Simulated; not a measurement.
# C5H6Cl2: results and run times by method

C5H6Cl2 (SMILES CC=C(Cl)C=CCl) has 13 atoms, and is taken here as neutral and with spin multiplicity 1. A run at the CCSD(T)/def2-SVP level (136 basis functions) took 24 s, on 4 threads of an Arm Neoverse V1.

Neighbour distances: C–Cl 1.74 to 1.76 Å, C–C 1.34 to 1.49 Å, C–H 1.09 to 1.10 Å. Single points, computed with an electronic-structure code. Hardware for each run: 4 threads of an Arm Neoverse V1.

| Method | Basis | Energy (hartree) | Correlation energy (hartree) | Wall time | Notes |
| --- | --- | --- | --- | --- | --- |
| MP2 | def2-TZVPP (323 functions) | −1113.08014 | −1.19314 | 9.6 s | 15 frozen orbitals |
| CCSD(T) | def2-SVP (136 functions) | −1112.39943 | −1.04251 | 24 s | 15 frozen orbitals |

No ratio is drawn from the two times, since the runs differ in settings.

Another geometry was used too. Neighbour distances: C–Cl 1.71 to 1.74 Å, C–C 1.33 to 1.49 Å, C–H 1.08 to 1.09 Å. Single point, run with an electronic-structure code. Settings: def2-SVP (136 functions); no search from other starts. r²SCAN-D4 took 2.0 s on 4 threads of an Arm Neoverse V1. Result: energy −1113.90334 hartree.

The CCSD(T)/def2-SVP run was launched with `dft run input.yaml --threads 4 --pin off --max-ram 7830MiB --events-out events.jsonl --progress --plain --runs-dir runs`.

Times are wall-clock times, each measured once on a shared host, where other jobs can slow it. The times of the program are those of a development build of December 2026. Unless noted, its times include a search for a lower state from other starts. Results belong to these settings; their convergence is not shown here.
